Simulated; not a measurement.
# The cost of calculations on SnSiH4O

SnSiH4O (SMILES [SiH3][O][SnH]) has 7 atoms, and is taken here as neutral and with spin multiplicity 3, which need not be its ground state. A run at the PBE0/def2-TZVPD level (175 basis functions) took 11 s, on 1 thread of an Arm Neoverse V1. Every run below took under a minute.

Neighbour distances: Sn–O 2.04 Å, Si–O 1.68 Å, Sn–H 1.83 Å, Si–H 1.50 to 1.51 Å. Single point, computed with an electronic-structure code. Settings: def2-TZVPD (175 functions); unrestricted; core potential. PBE0 took 11 s on 1 thread of an Arm Neoverse V1. Result: energy −581.22197 hartree.

Another geometry was used too. Neighbour distances: Sn–O 2.01 Å, Si–O 1.63 Å, Sn–H 1.91 Å, Si–H 1.46 to 1.47 Å. Single point, run with an electronic-structure code. Settings: def2-SVP (78 functions); unrestricted; no search from other starts; core potential. r²SCAN-D4 took 4.5 s on 1 thread of an Arm Neoverse V1. Result: energy −581.23248 hartree.

The PBE0/def2-TZVPD run was launched with `dft run input.yaml --threads 1 --pin off --max-ram 2610MiB --events-out events.jsonl --progress --plain --runs-dir runs`.

Each time is the wall time of a single run on a host shared with other jobs, which makes it rough. The times of the program are those of a development build of December 2026. Unless noted, its times include a search for a lower state from other starts. The results hold for the settings shown, and need not be converged.
